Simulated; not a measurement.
# CH5Cl2FSSi2 at 8 levels of theory: results, times and hardware

CH5Cl2FSSi2 (SMILES C[SiH](Cl)S[SiH](F)Cl) has 12 atoms, and is taken here as neutral and with spin multiplicity 1. A run at the CCSD(T)/def2-TZVPP level (342 basis functions) finished in 8.5 s, on one NVIDIA H100 GPU and 2 threads of an AMD EPYC 7R13 (Zen 3). Every run below took under ten seconds.

Neighbour distances include: Si–Cl 2.03 to 2.06 Å, Si–S 2.11 to 2.15 Å, Si–F 1.59 Å, Si–C 1.85 Å. Single points, run with an electronic-structure code. Each run used one NVIDIA H100 GPU and 2 threads of an AMD EPYC 7R13 (Zen 3).

| Method | Basis | Energy (hartree) | Correlation energy (hartree) | HOMO–LUMO gap (eV) | Dipole (D) | Wall time | Notes |
| --- | --- | --- | --- | --- | --- | --- | --- |
| PBE-D4 | def2-TZVPP (342 functions) | −2037.92486 | – | 5.58 | 1.57 | 2.2 s | also forces |
| r²SCAN-D4 | def2-TZVPP (342 functions) | −2038.71647 | – | 6.20 | 1.62 | 2.4 s | also forces |
| B3LYP-D4 | def2-TZVPP (342 functions) | −2039.02180 | – | 7.28 | 1.59 | 2.5 s | also forces |
| PBE0-D4 | def2-TZVPP (342 functions) | −2038.09743 | – | 7.69 | – | 2.1 s |  |
| ωB97X-V | def2-TZVPP (342 functions) | −2038.58192 | – | 12.17 | – | 3.2 s |  |
| B2PLYP | def2-TZVPP (342 functions) | −2038.19459 | – | – | – | 2.4 s | 27 frozen orbitals |
| MP2 | def2-QZVPP (614 functions) | −2036.38096 | −1.32505 | – | – | 4.0 s | 27 frozen orbitals |
| CCSD(T) | def2-TZVPP (342 functions) | −2036.33410 | −1.33958 | – | – | 8.5 s | 27 frozen orbitals |

No ratio to PBE-D4/def2-TZVPP is drawn for the higher levels, because of different settings or a GPU on a shared host.

The CCSD(T)/def2-TZVPP run was launched with `dft run in.yaml --threads 2 --pin off --events-out ev --progress --plain --max-ram 20480MiB --backend cuda --devices 0, --max-vram 18GiB`.

Each time is the wall time of a single run on a host shared with other jobs, which makes it rough. Other jobs may have used the GPU too. The program was a development build of December 2026, and later builds may differ in speed. Unless noted, its times include a search for a lower state from other starts. Results belong to these settings; their convergence is not shown here.
